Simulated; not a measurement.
# Timings for CH4ISi: PBE, CCSD(T) and more

CH4ISi has 7 atoms, and is taken here with a charge of +1 and with spin multiplicity 1. A run at the CCSD(T)/def2-TZVPP level (179 basis functions) finished in 27 s, on 2 threads of an Arm Neoverse V2.

Neighbour distances include: Si–I 2.53 Å, C–I 2.22 Å, Si–C 1.84 Å, Si–H 1.47 Å. Single points, computed with an electronic-structure code. Settings: def2-TZVPP (179 functions); core potential. Each run used 2 threads of an Arm Neoverse V2.
- PBE-D4: 2.2 s; energy −627.22805 hartree
- r²SCAN-D4: 4.5 s; energy −627.50555 hartree
- B3LYP-D4: 2.7 s; energy −627.56673 hartree
- PBE0-D4: 3.0 s; energy −627.28622 hartree, HOMO–LUMO gap 6.29 eV
- ωB97M-V: 10 s; energy −627.37344 hartree
- CCSD(T) (10 frozen orbitals): 27 s; energy −626.33521 hartree, correlation energy −0.79850 hartree

On like hardware and at like settings, r²SCAN-D4 took about 2.0 times as long as PBE-D4, ωB97M-V about 4.5 times and CCSD(T) about 12 times.

The CCSD(T) run was launched with `dft run in.yaml --threads 2 --pin off --events-out ev --progress --plain --max-ram 4352MiB`.

Each time is the wall time of a single run on a host shared with other jobs, which makes it rough. The times of the program are those of a development build of December 2026. Unless noted, its times include a search for a lower state from other starts. The results hold for the settings shown, and need not be converged.
